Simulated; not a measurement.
# Timings for Si2H3S: HF and r²SCAN

Si2H3S (SMILES [SiH]#S[SiH2]) has 6 atoms, and is taken here as neutral and with spin multiplicity 2. A run at the r²SCAN-D4/def2-SVP level (69 basis functions) needed 3.9 s, on 1 thread of an Arm Neoverse V2. Every run below took under ten seconds.

Neighbour distances: Si–S 2.14 to 2.17 Å, Si–H 1.45 to 1.49 Å. Single points, run with an electronic-structure code. Settings: unrestricted. Hardware for each run: 1 thread of an Arm Neoverse V2.
- r²SCAN-D4 (def2-SVP, 69 functions; no search from other starts): 3.9 s; energy −978.53810 hartree
- HF (STO-3G, 30 functions): 0.38 s; energy −966.05548 hartree

No cost ratio is given, since the runs differ in settings.

The r²SCAN-D4/def2-SVP run was launched with `dft run input.yaml --threads 1 --pin off --max-ram 2610MiB --events-out events.jsonl --progress --plain --runs-dir runs`.

Times are wall-clock times, each measured once on a shared host, where other jobs can slow it. The program was a development build of December 2026, and later builds may differ in speed. Unless noted, its times include a search for a lower state from other starts. The results hold for the settings shown, and need not be converged.
